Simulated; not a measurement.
# C5H7ClSi: results and run times by method

C5H7ClSi (SMILES [SiH3]C1C=CC(Cl)=C1) has 14 atoms, and is taken here as neutral and with spin multiplicity 1. A run at the CCSD(T)/def2-SVP level (141 basis functions) needed 97 s, on 2 threads of an AMD EPYC (Zen 3).

Neighbour distances include: C–Cl 1.74 Å, Si–C 1.92 Å, C–C 1.36 to 1.50 Å, Si–H 1.49 Å. Single points, computed with an electronic-structure code. Each one ran with 2 threads of an AMD EPYC (Zen 3).
- MP2 (def2-TZVPP, 337 functions; 15 frozen orbitals): 50 s; energy −943.01702 hartree, correlation energy −1.11751 hartree
- CCSD(T) (def2-SVP, 141 functions; 15 frozen orbitals): 97 s; energy −942.42580 hartree, correlation energy −0.99850 hartree

No ratio is drawn from the two times, since the runs differ in settings.

Another geometry was used too. Neighbour distances include: C–Cl 1.72 Å, Si–C 1.93 Å, C–C 1.35 to 1.47 Å, Si–H 1.46 Å. Single point, computed with an electronic-structure code. Settings: def2-SVP (141 functions); no search from other starts. r²SCAN-D4 took 11 s on 2 threads of an AMD EPYC (Zen 3). Result: energy −943.85077 hartree, HOMO–LUMO gap 4.22 eV.

The CCSD(T)/def2-SVP run was launched with `dft run input.yaml --threads 2 --pin off --max-ram 5220MiB --events-out events.jsonl --progress --plain --runs-dir runs`.

Each time is the wall time of a single run on a host shared with other jobs, which makes it rough. The program was a development build of December 2026, and later builds may differ in speed. Unless noted, its times include a search for a lower state from other starts. The results hold for the settings shown, and need not be converged.
